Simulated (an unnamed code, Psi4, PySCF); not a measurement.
What PBE and CCSDT(Q) cost for CHF3

CHF3 has 5 atoms, and is taken here as neutral and with spin multiplicity 1. A run at the CCSDT(Q)/cc-pVTZ level (134 basis functions) needed 7.2 min in the unnamed code, on one NVIDIA H100 GPU and 2 threads of an AMD EPYC 7R13 (Zen 3).

Neighbour distances: C–F 1.34 Å, C–H 1.09 Å. Single points, computed with the unnamed code.

Method         Basis                    Energy (hartree)  Correlation energy (hartree)  HOMO–LUMO gap (eV)  Wall time  Hardware                                            Notes
LDA            cc-pVTZ (134 functions)  −336.13089        –                             –                   6.0 s      1 × NVIDIA H100 + 2 threads, AMD EPYC 7R13 (Zen 3)
PBE            cc-pVTZ (134 functions)  −338.04555        –                             10.35               6.5 s      1 × NVIDIA H100 + 2 threads, AMD EPYC 7R13 (Zen 3)
B97M-V         cc-pVTZ (134 functions)  −338.26211        –                             –                   6.0 s      1 × NVIDIA H100 + 2 threads, AMD EPYC 7R13 (Zen 3)
r²SCAN         6-31G* (62 functions)    −338.08430        –                             –                   1.6 s      1 thread, AMD EPYC 7R13 (Zen 3)
HF             cc-pVTZ (134 functions)  −336.90472        –                             –                   1.4 s      1 thread, AMD EPYC 7R13 (Zen 3)                     unrestricted
B3LYP          cc-pVTZ (134 functions)  −338.37389        –                             –                   14 s       1 × NVIDIA H100 + 2 threads, AMD EPYC 7R13 (Zen 3)
HSE06          cc-pVTZ (134 functions)  −338.03162        –                             –                   14 s       1 × NVIDIA H100 + 2 threads, AMD EPYC 7R13 (Zen 3)
ωB97X-V        cc-pVTZ (134 functions)  −338.26127        –                             –                   12 s       1 × NVIDIA H100 + 2 threads, AMD EPYC 7R13 (Zen 3)
B2PLYP         cc-pVTZ (134 functions)  −338.18541        –                             –                   14 s       1 × NVIDIA H100 + 2 threads, AMD EPYC 7R13 (Zen 3)  4 frozen orbitals
RPA@PBE        cc-pVTZ (134 functions)  −338.22385        −1.37107                      –                   16 s       1 × NVIDIA H100 + 2 threads, AMD EPYC 7R13 (Zen 3)  4 frozen orbitals
MRCISD+Q(8,8)  6-31G* (62 functions)    −337.42194        –                             –                   28 s       1 × NVIDIA H100 + 2 threads, AMD EPYC 7R13 (Zen 3)  frozen core
CCSD(T)        cc-pVTZ (134 functions)  −337.85178        −0.94706                      –                   2.1 s      1 × NVIDIA H100 + 2 threads, AMD EPYC 7R13 (Zen 3)  4 frozen orbitals
CCSD(T)        cc-pVQZ (250 functions)  −337.95966        −1.02758                      –                   2.6 s      1 × NVIDIA H100 + 2 threads, AMD EPYC 7R13 (Zen 3)  4 frozen orbitals
BCCD(T)        cc-pVTZ (134 functions)  −337.85214        −0.94741                      –                   9.5 s      1 × NVIDIA H100 + 2 threads, AMD EPYC 7R13 (Zen 3)  4 frozen orbitals
CCSDT(Q)       cc-pVTZ (134 functions)  −337.85298        −0.94825                      –                   7.2 min    1 × NVIDIA H100 + 2 threads, AMD EPYC 7R13 (Zen 3)  4 frozen orbitals
CCSDTQ         STO-3G (21 functions)    −332.22253        −0.12625                      –                   34 s       1 thread, AMD EPYC 7R13 (Zen 3)                     4 frozen orbitals
full CI        STO-3G (21 functions)    −332.22251        –                             –                   7.5 s      1 thread, AMD EPYC 7R13 (Zen 3)                     4 frozen orbitals

With matching settings and hardware, full CI/STO-3G took about 0.22 times as long as CCSDTQ/STO-3G. A ratio under one can come from fewer iterations or a quieter host. CCSDT(Q)/cc-pVTZ lies 1.20 millihartree below CCSD(T)/cc-pVTZ. A busy host probably lengthened several of these runs.

Another geometry was used too. Neighbour distances: C–F 1.33 Å, C–H 1.10 Å. Single points, run with PySCF 2.14.0.

Method     Basis                             Energy (hartree)  Correlation energy (hartree)  HOMO–LUMO gap (eV)  Dipole (D)  Hardware                         Notes
PBE        def2-SVPD (97 functions)          −337.68224        –                             9.74                1.49        1 thread, Intel Xeon at 2.7 GHz
r²SCAN     def2-SVPD (97 functions)          −337.85532        –                             11.09               1.55        1 thread, Intel Xeon at 2.7 GHz
B3LYP      def2-SVPD (97 functions)          −338.00465        –                             11.71               1.62        1 thread, Intel Xeon at 2.7 GHz
B2PLYP     def2-SVPD (97 functions)          −337.75354        –                             –                   –           1 thread, Intel Xeon at 2.7 GHz  4 frozen orbitals
MP2        ccECP-aug-cc-pVDZ (97 functions)  −78.85815         −0.72534                      –                   –           1 thread, Arm Neoverse V2        core potential
G₀W₀@BLYP  ANO-RCC-VTZP (134 functions)      –                 –                             15.38               –           1 thread, Arm Neoverse V1        sfX2C
CCSD(T)    def2-SVPD (97 functions)          −337.26987        −0.74694                      –                   –           1 thread, Intel Xeon at 2.7 GHz  4 frozen orbitals

The GW gap is that between quasiparticle levels.

Neighbour distances at the start: C–F 1.33 Å, C–H 1.09 Å. Geometry optimisations, computed with the unnamed code. Settings: def2-TZVPP (138 functions).

Method     Energy (hartree)  Correlation energy (hartree)  Dipole (D)  Wall time  Hardware                                              Notes
PBE-D4     −338.06882        –                             1.50        8.9 s      2 threads, Intel Xeon Platinum 8259CL (Cascade Lake)
r²SCAN-D4  −338.25149        –                             1.54        15 s       2 threads, Intel Xeon Platinum 8259CL (Cascade Lake)
B3LYP-D4   −338.39698        –                             1.60        8.7 s      2 threads, Intel Xeon Platinum 8259CL (Cascade Lake)
B2PLYP     −338.20431        –                             –           25 s       2 threads, Intel Xeon Platinum 8259CL (Cascade Lake)  4 frozen orbitals
MP2        −337.83255        −0.90690                      –           21 s       2 threads, Arm Neoverse N1                            4 frozen orbitals

No ratio to PBE-D4 is drawn for the higher levels, because of different hardware or settings or possibly different numbers of steps.

Neighbour distances: C–F 1.33 Å, C–H 1.09 Å. Single points, run with Psi4 1.11. Settings: def2-SVPD (97 functions).

Method      Energy (hartree)  Correlation energy (hartree)  HOMO–LUMO gap (eV)  Dipole (D)  Hardware                                        Notes
PBE         −337.68251        –                             9.77                1.50        1 thread, Intel Xeon Platinum 8375C (Ice Lake)  also forces
r²SCAN      −337.85551        –                             11.12               1.56        1 thread, Intel Xeon Platinum 8375C (Ice Lake)
HF          −336.52278        –                             18.96               1.86        1 thread, Intel Xeon 6975P-C (Granite Rapids)   also forces
PBE0        −337.67938        –                             12.34               1.61        1 thread, Intel Xeon Platinum 8375C (Ice Lake)
DSD-PBEP86  −337.45546        –                             –                   –           1 thread, Intel Xeon Platinum 8375C (Ice Lake)  4 frozen orbitals; density fitting for correlation
MP2         −337.23958        −0.71680                      –                   –           1 thread, Intel Xeon 6975P-C (Granite Rapids)   4 frozen orbitals
MP3         −337.24182        −0.71904                      –                   –           1 thread, Intel Xeon Platinum 8375C (Ice Lake)  4 frozen orbitals
CCSD(T)     −337.27012        −0.74734                      –                   –           1 thread, Intel Xeon 6975P-C (Granite Rapids)   4 frozen orbitals

MP2 gives 96 % of the correlation energy of CCSD(T).

The CCSDT(Q)/cc-pVTZ run was launched with:
    dft run in.yaml --threads 2 --pin off --events-out ev --progress --plain --max-ram 34560MiB --backend cuda --devices 0, --max-vram 37GiB

Each time is the wall time of a single run on a shared host, where other jobs can slow it. Other jobs may have used the GPU too. The unnamed code was a development build of December 2026, and later builds may differ in speed. Unless noted, its times include a search for a lower state from other starts. The results hold for the settings shown, and need not be converged.
